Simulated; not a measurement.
# The cost of calculations on Sr2H3I

The system is a crystal of composition Sr2H3I. A relaxation of cell and atoms at the r²SCAN+rVV10 level (6 atoms, 6×6×4 k mesh) needed 2.9 min, on 2 threads of an Arm Neoverse V2. Every run below took under five minutes.

Starting cell: 6 atoms, space group Pmm2, edges of 3.488, 3.710 and 9.326 Å, angles of 90°, 20.11 Å³ per atom. Relaxation of cell and atoms, computed with an electronic-structure code. Settings: plane waves to 500 eV with PAW; a 6×6×4 k mesh; no spin polarisation. r²SCAN+rVV10 took 2.9 min on 2 threads of an Arm Neoverse V2. Result: relaxed volume 21.22 Å³/atom, gap 0.26 eV.

Starting cell: 6 atoms, space group P1, edges of 3.474, 3.681 and 9.322 Å, angles of 89.7°, 90.3° and 91.2°, 19.86 Å³ per atom. Relaxation of cell and atoms, computed with an electronic-structure code. Further output: fields on a grid. Settings: plane waves to 420 eV with PAW; a 6×6×2 k mesh; no spin polarisation. PBEsol took 2.2 min on 2 threads of an Arm Neoverse V2. Result: relaxed volume 20.12 Å³/atom, gap 2.61 eV.

The r²SCAN+rVV10 run was launched with `dft run input.yaml --threads 2 --pin off --max-ram 2211MiB --backend cpu --events-out ev --progress --plain --runs-dir out`.

Each time is the wall time of a single run on a shared host, where other jobs can slow it. The times of the program are those of a development build of December 2026. Gaps are read on the k mesh, which can miss the band edges. The results hold for the settings shown, and need not be converged.
